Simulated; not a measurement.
# Timings for C3H7AlSi: PBE, CCSD(T) and more

C3H7AlSi (SMILES [AlH2][CH]=C1C[SiH2]1) has 12 atoms, and is taken here as neutral and with spin multiplicity 1. A run at the CCSD(T)/def2-TZVPP level (275 basis functions) took 40 s, on 4 threads of an Intel Xeon 6975P-C (Granite Rapids).

Neighbour distances include: Si–C 1.83 to 1.87 Å, Al–C 1.94 Å, C–C 1.33 to 1.51 Å, Si–H 1.48 Å. Single points, run with an electronic-structure code. Each one ran with 4 threads of an Intel Xeon 6975P-C (Granite Rapids).

| Method | Basis | Energy (hartree) | Correlation energy (hartree) | HOMO–LUMO gap (eV) | Dipole (D) | Wall time | Notes |
| --- | --- | --- | --- | --- | --- | --- | --- |
| PBE-D4 | def2-TZVPP (275 functions) | −649.97385 | – | 3.32 | 1.31 | 1.8 s | also forces |
| r²SCAN-D4 | def2-TZVPP (275 functions) | −650.29146 | – | 3.74 | 1.32 | 3.0 s | also forces |
| PBE0-D4 | def2-TZVPP (275 functions) | −650.03966 | – | 5.29 | – | 2.2 s |  |
| ωB97M-V | def2-TZVPP (275 functions) | −650.31535 | – | 9.18 | 1.16 | 7.0 s | also forces |
| ωB97X-V | def2-TZVPP (275 functions) | −650.29688 | – | 9.54 | – | 5.5 s |  |
| B2PLYP | def2-TZVPP (275 functions) | −650.06676 | – | – | – | 4.2 s | 13 frozen orbitals |
| MP2 | def2-QZVPP (521 functions) | −649.24789 | −0.73118 | – | – | 18 s | 13 frozen orbitals |
| CCSD(T) | def2-TZVPP (275 functions) | −649.26679 | −0.77124 | – | – | 40 s | 13 frozen orbitals |

With matching settings and hardware, r²SCAN-D4/def2-TZVPP took about 1.7 times as long as PBE-D4/def2-TZVPP, and ωB97M-V/def2-TZVPP about 4.0 times. No ratio to PBE-D4/def2-TZVPP is drawn for the other higher levels, since the runs differ in settings.

The CCSD(T)/def2-TZVPP run was launched with `dft run in.yaml --threads 4 --pin off --events-out ev --progress --plain --max-ram 10444MiB`.

Times are wall-clock times, each measured once on a shared host, where other jobs can slow it. The program was a development build of December 2026, and later builds may differ in speed. Unless noted, its times include a search for a lower state from other starts. The results hold for the settings shown, and need not be converged.
